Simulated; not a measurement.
# The cost of calculations on C2H7As

C2H7As has 10 atoms, and is taken here with a charge of +1 and with spin multiplicity 2. A run at the PBE0-D4/def2-TZVP level (152 basis functions) needed 3.6 s, on 2 threads of an AMD EPYC 7R13 (Zen 3), building on an earlier run. Every run below took under ten seconds.

Neighbour distances: C–As 1.99 Å, As–H 1.55 Å, C–H 1.11 Å. Single points, computed with an electronic-structure code. Settings: def2-TZVP (152 functions); unrestricted; no search from other starts; started from an earlier run. Hardware for each run: 2 threads of an AMD EPYC 7R13 (Zen 3).

| Method | Energy (hartree) | Wall time |
| --- | --- | --- |
| PBE-D4 | −2315.54217 | 2.7 s |
| r²SCAN-D4 | −2315.93079 | 5.0 s |
| PBE0-D4 | −2315.62141 | 3.6 s |

No ratio to PBE-D4 is drawn for r²SCAN-D4 or PBE0-D4, because of a start from an earlier run.

The PBE0-D4 run was launched with `dft run in.yaml --threads 2 --pin off --events-out ev --progress --plain --max-ram 20480MiB --backend cpu`.

Times are wall-clock times, each measured once on a shared host, where other jobs can slow it. The times of the program are those of a development build of December 2026. The results hold for the settings shown, and need not be converged.
